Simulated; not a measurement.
# Timings for Ge2H7O7Cl: PBE, CCSD(T) and more

Ge2H7O7Cl has 17 atoms, and is taken here as neutral and with spin multiplicity 1. A run at the CCSD(T)/def2-TZVPP level needed 56 s, on one NVIDIA H100 GPU and 4 threads of an AMD EPYC 7R13 (Zen 3).

Neighbour distances: Ge–O 1.73 to 1.85 Å, Cl–H 1.65 Å, O–H 0.96 to 1.13 Å. The geometry comes from a search for a transition state. Single points, computed with an electronic-structure code. Settings: def2-TZVPP. Each run used one NVIDIA H100 GPU and 4 threads of an AMD EPYC 7R13 (Zen 3).

| Method | Energy (hartree) | Dipole (D) | Wall time | Notes |
| --- | --- | --- | --- | --- |
| LDA | −5133.96208 | 1.92 | 4.9 s | also forces |
| PBE-D4 | −5144.14893 | 2.06 | 5.5 s | also forces |
| B97M-V | −5144.44025 | 2.20 | 6.5 s | also forces |
| r²SCAN-D4 | −5145.21505 | 2.10 | 5.3 s | also forces |
| B3LYP-D4 | −5145.62633 | 2.07 | 7.0 s | also forces |
| PBE0-D4 | −5144.28188 | 2.10 | 10 s | also forces |
| ωB97M-V | −5145.10556 | 2.14 | 10 s | also forces |
| PBE-QIDH | −5143.47791 | – | 6.2 s |  |
| MP2 | −5141.25580 | – | 8.3 s |  |
| CCSD(T) | −5141.35534 | – | 56 s |  |

No ratio to PBE-D4 is drawn for the higher levels, because of different settings or a GPU on a shared host.

Each time is the wall time of a single run on a shared host, where other jobs can slow it. Other jobs may have used the GPU too. The program was a development build of December 2026, and later builds may differ in speed. Unless noted, its times include a search for a lower state from other starts. The results hold for the settings shown, and need not be converged.
